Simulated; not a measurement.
# GaGeSiHCl at 2 levels of theory: results, times and hardware

GaGeSiHCl has 5 atoms, and is taken here with a charge of +1 and with spin multiplicity 1. A run at the r²SCAN-D4/def2-SVP level (105 basis functions) took 1.9 s, on 1 thread of an Intel Xeon 6975P-C (Granite Rapids). Every run below took under ten seconds.

Neighbour distances include: Ge–Cl 2.58 Å, Ga–Cl 2.54 Å, Ge–Si 2.49 Å, Si–Cl 2.40 Å. Single points, run with an electronic-structure code. Each one ran with 1 thread of an Intel Xeon 6975P-C (Granite Rapids).
- r²SCAN-D4 (def2-SVP, 105 functions; no search from other starts): 1.9 s; energy −4751.07127 hartree, HOMO–LUMO gap 1.66 eV
- HF (STO-3G, 55 functions): 3.9 s; energy −4693.14872 hartree

No cost ratio is given, since the runs differ in settings.

The r²SCAN-D4/def2-SVP run was launched with `dft run input.yaml --threads 1 --pin off --max-ram 2610MiB --events-out events.jsonl --progress --plain --runs-dir runs`.

Each time is the wall time of a single run on a host shared with other jobs, which makes it rough. The program was a development build of December 2026, and later builds may differ in speed. Unless noted, its times include a search for a lower state from other starts. Results belong to these settings; their convergence is not shown here.
